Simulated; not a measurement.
# GeSiH3TeF at 4 levels of theory: results, times and hardware

GeSiH3TeF (SMILES [F][Ge]#[Te][SiH3]) has 7 atoms, and is taken here as neutral and with spin multiplicity 1. A run at the CCSD(T)/def2-SVP level (105 basis functions) took 15 s, on 2 threads of an Arm Neoverse V1. Every run below took under a minute.

Neighbour distances: Ge–Te 2.59 Å, Si–Te 2.51 Å, Ge–F 1.76 Å, Si–H 1.49 to 1.50 Å. Single points, computed with an electronic-structure code. Settings: core potential. Hardware for each run: 2 threads of an Arm Neoverse V1.

| Method | Basis | Energy (hartree) | Correlation energy (hartree) | HOMO–LUMO gap (eV) | Dipole (D) | Wall time | Notes |
| --- | --- | --- | --- | --- | --- | --- | --- |
| PBE0 | def2-TZVPD (223 functions) | −2735.83492 | – | 4.34 | 2.14 | 12 s | also forces |
| MP2 | def2-TZVPP (213 functions) | −2733.69199 | −1.06997 | – | – | 7.5 s | 19 frozen orbitals |
| CCSD(T) | def2-SVP (105 functions) | −2732.77438 | −0.66293 | – | – | 15 s | 19 frozen orbitals |

No ratio to PBE0/def2-TZVPD is drawn for MP2/def2-TZVPP or CCSD(T)/def2-SVP, since the runs differ in settings.

Another geometry was used too. Neighbour distances: Ge–Te 2.57 Å, Si–Te 2.49 Å, Ge–F 1.84 Å, Si–H 1.45 to 1.47 Å. Single point, computed with an electronic-structure code. Settings: def2-SVP (105 functions); no search from other starts; core potential. r²SCAN-D4 took 2.6 s on 2 threads of an Arm Neoverse V1. Result: energy −2735.82869 hartree.

The CCSD(T)/def2-SVP run was launched with `dft run input.yaml --threads 2 --pin off --max-ram 4350MiB --events-out events.jsonl --progress --plain --runs-dir runs`.

Each time is the wall time of a single run on a shared host, where other jobs can slow it. The program was a development build of December 2026, and later builds may differ in speed. Unless noted, its times include a search for a lower state from other starts. Results belong to these settings; their convergence is not shown here.
